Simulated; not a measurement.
# The cost of calculations on CH2GeNSb

CH2GeNSb has 6 atoms, and is taken here as neutral and with spin multiplicity 1. A run at the r²SCAN-D4/def2-SVP level (96 basis functions) finished in 6.6 s, on 1 thread of an Intel Xeon Platinum 8488C (Sapphire Rapids). Every run below took under ten seconds.

Neighbour distances include: C–Sb 2.15 Å, Ge–N 1.75 Å, C–N 1.24 Å, Ge–H 1.64 Å. Single points, run with an electronic-structure code. Hardware for each run: 1 thread of an Intel Xeon Platinum 8488C (Sapphire Rapids).

| Method | Basis | Energy (hartree) | Wall time | Notes |
| --- | --- | --- | --- | --- |
| r²SCAN-D4 | def2-SVP (96 functions) | −2410.90087 | 6.6 s | no search from other starts; core potential |
| HF | STO-3G (57 functions) | −8395.28594 | 3.9 s |  |

No cost ratio is given, since the runs differ in settings.

The r²SCAN-D4/def2-SVP run was launched with `dft run input.yaml --threads 1 --pin off --max-ram 2610MiB --events-out events.jsonl --progress --plain --runs-dir runs`.

Each time is the wall time of a single run on a host shared with other jobs, which makes it rough. The program was a development build of December 2026, and later builds may differ in speed. Unless noted, its times include a search for a lower state from other starts. Results belong to these settings; their convergence is not shown here.
